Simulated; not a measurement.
# What PBE and PBE0 cost for Ru3H

Ru3H has 4 atoms, and is taken here with a charge of −1 and with spin multiplicity 1. A run at the PBE0-D4/def2-TZVPD level (129 basis functions) finished in 8.5 s, on 4 threads of an Arm Neoverse V2. Every run below took under ten seconds.

Neighbour distances: Ru–Ru 2.22 to 2.59 Å, Ru–H 1.56 Å. Single points, computed with an electronic-structure code. Settings: def2-TZVPD (129 functions); core potential. Hardware for each run: 4 threads of an Arm Neoverse V2.

| Method | Energy (hartree) | HOMO–LUMO gap (eV) | Wall time | Notes |
| --- | --- | --- | --- | --- |
| PBE-D4 | −285.32471 | – | 1.9 s | no search from other starts; started from an earlier run |
| r²SCAN-D4 | −285.30374 | 0.03 | 3.7 s | no search from other starts; started from an earlier run |
| PBE0-D4 | −285.09688 | 1.57 | 8.5 s |  |

No ratio to PBE-D4 is drawn for r²SCAN-D4 or PBE0-D4, because of different settings or a start from an earlier run. The highest filled level lies above zero in at least one run, where the extra charge is then held only by the finite basis.

The PBE0-D4 run was launched with `dft run in.yaml --threads 4 --pin off --events-out ev --progress --plain --max-ram 3916MiB`.

Times are wall-clock times, each measured once on a shared host, where other jobs can slow it. The times of the program are those of a development build of December 2026. Unless noted, its times include a search for a lower state from other starts. The results hold for the settings shown, and need not be converged.
